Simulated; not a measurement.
# The cost of calculations on CaTiO3

The system is a periodic cell of composition CaTiO3. A run at the r²SCAN level (40 atoms, 3×3×3 k mesh) needed 4.1 min, on 1 thread of an Intel Xeon Platinum 8259CL (Cascade Lake). Every run below took under ten minutes.

Starting cell: 40 atoms, edges of 7.600 Å, angles of 90°, 10.97 Å³ per atom. Relaxation of the atoms, computed with an electronic-structure code. Further output: populations, fields on a grid and field gradients. Settings: plane waves to 420 eV with PAW; a 3×3×3 k mesh; no spin polarisation. PBE took 6.3 min on 1 thread of an Intel Xeon Platinum 8259CL (Cascade Lake). Result: gap 2.40 eV.

Another cell: 40 atoms, space group Pnma, edges of 7.600 Å, angles of 90°, 10.97 Å³ per atom. Single point with forces, stress, populations, fields on a grid and field gradients, run with an electronic-structure code. Settings: plane waves to 500 eV with PAW; a 3×3×3 k mesh; no spin polarisation. r²SCAN took 4.1 min on 1 thread of an Intel Xeon Platinum 8259CL (Cascade Lake). Result: gap 2.78 eV, pressure 2.7 GPa, largest force 0.073 eV/Å.

The r²SCAN run was launched with `dft run input.yaml --threads 1 --pin off --max-ram 3072MiB --backend cpu --events-out ev --progress --plain --runs-dir out`.

Times are wall-clock times, each measured once on a host shared with other jobs, which makes it rough. The program was a development build of December 2026, and later builds may differ in speed. Gaps are read on the k mesh, which can miss the band edges. The results hold for the settings shown, and need not be converged.
